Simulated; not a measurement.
# The cost of calculations on Ca4

Ca4 has 4 atoms, and is taken here with a charge of +1 and with spin multiplicity 4, which need not be its ground state. A run at the CCSD(T)/def2-TZVPP level (144 basis functions) needed 3.7 min, on 4 threads of an Arm Neoverse N1, building on an earlier run. Every run below took under five minutes.

Neighbour distances: Ca–Ca 3.52 to 3.83 Å. Single points, computed with an electronic-structure code. Settings: unrestricted; no search from other starts; started from an earlier run. Each run used 4 threads of an Arm Neoverse N1.

| Method | Basis | Energy (hartree) | Correlation energy (hartree) | Wall time | Notes |
| --- | --- | --- | --- | --- | --- |
| PBE | def2-TZVP (144 functions) | −2709.20877 | – | 12 s |  |
| revPBE | def2-TZVP (144 functions) | −2709.68530 | – | 9.5 s |  |
| r²SCAN | def2-TZVP (144 functions) | −2709.93260 | – | 52 s |  |
| HF | def2-TZVP (144 functions) | −2706.82413 | – | 12 s |  |
| HSE06 | def2-TZVP (144 functions) | −2709.35081 | – | 12 s |  |
| PBE0 | def2-TZVP (144 functions) | −2709.38316 | – | 16 s |  |
| r²SCAN0 | def2-TZVP (144 functions) | −2709.92995 | – | 33 s |  |
| B2PLYP | def2-TZVP (144 functions) | −2709.47307 | – | 19 s | 20 frozen orbitals |
| MP2 | def2-TZVP (144 functions) | −2707.58858 | −0.76445 | 12 s | 20 frozen orbitals |
| RPA@PBE | def2-TZVP (144 functions) | −2708.04182 | −1.29815 | 12 s | 20 frozen orbitals |
| CCSD(T) | def2-TZVPP (144 functions) | −2707.70733 | −0.88320 | 3.7 min | 20 frozen orbitals |

No ratio to PBE/def2-TZVP is drawn for the higher levels, because of different settings or a start from an earlier run. ⟨S²⟩ of the unrestricted determinant reaches 4.40, against 3.75 for a pure spin state. The T1 diagnostic reaches 0.093, so coupled cluster is less dependable here than usual.

The CCSD(T)/def2-TZVPP run was launched with `dft run in.yaml --threads 4 --pin off --events-out ev --progress --plain --max-ram 3916MiB`.

Each time is the wall time of a single run on a shared host, where other jobs can slow it. The program was a development build of December 2026, and later builds may differ in speed. Results belong to these settings; their convergence is not shown here.
